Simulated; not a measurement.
# Timings for BH2O2ClF: PBE and r²SCAN

BH2O2ClF has 7 atoms, and is taken here as neutral and with spin multiplicity 2. A geometry optimisation at the r²SCAN-D4/def2-SVP level (84 basis functions) took 55 s, on 4 threads of an Intel Xeon at 2.6 GHz (Ice Lake). Every run below took under a minute.

Neighbour distances at the start: Cl–F 1.63 Å, B–O 1.34 Å, O–H 0.96 to 0.97 Å. No bond of normal length joins BH2O2 and ClF, which come within 2.51 Å. Geometry optimisation, run with an electronic-structure code. Settings: def2-SVP (84 functions); unrestricted. r²SCAN-D4 took 55 s on 4 threads of an Intel Xeon at 2.6 GHz (Ice Lake). Result: energy −736.14129 hartree, dipole 1.31 D.

Neighbour distances at the start: Cl–F 1.62 Å, B–O 1.35 Å, O–H 0.98 Å. No bond of normal length joins BH2O2 and ClF, which come within 3.04 Å. Geometry optimisation, computed with an electronic-structure code. Settings: cc-pVDZ (84 functions); unrestricted. PBE-D4 took 56 s on 2 threads of an Arm Neoverse V1. Result: energy −736.14947 hartree, dipole 2.91 D.

The r²SCAN-D4/def2-SVP run was launched with `dft run input.yaml --threads 4 --pin off --max-ram 5120MiB --backend cpu --events-out ev --progress --plain --runs-dir out`.

Each time is the wall time of a single run on a shared host, where other jobs can slow it. The times of the program are those of a development build of December 2026. Unless noted, its times include a search for a lower state from other starts. The results hold for the settings shown, and need not be converged.
